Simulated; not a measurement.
# CH2FSiZn: results and run times by method

CH2FSiZn has 6 atoms, and is taken here with a charge of +1 and with spin multiplicity 1. A run at the CCSD(T)/def2-TZVP level (159 basis functions) took 53 s, on 2 threads of an Arm Neoverse V2. Every run below took under a minute.

Neighbour distances include: Zn–Si 2.88 Å, Zn–F 2.17 Å, Zn–C 1.98 Å, Si–F 1.72 Å. Single points, computed with an electronic-structure code. Each one ran with 2 threads of an Arm Neoverse V2.
- PBE0 (def2-TZVPD, 189 functions; also forces): 5.1 s; energy −2207.31703 hartree, HOMO–LUMO gap 3.60 eV
- CCSD(T) (def2-TZVP, 159 functions; 12 frozen orbitals): 53 s; energy −2206.15357 hartree, correlation energy −1.13588 hartree

No ratio is drawn from the two times, since the runs differ in settings.

The CCSD(T)/def2-TZVP run was launched with `dft run input.yaml --threads 2 --pin off --max-ram 4350MiB --events-out events.jsonl --progress --plain --runs-dir runs`.

Times are wall-clock times, each measured once on a host shared with other jobs, which makes it rough. The program was a development build of December 2026, and later builds may differ in speed. Unless noted, its times include a search for a lower state from other starts. The results hold for the settings shown, and need not be converged.
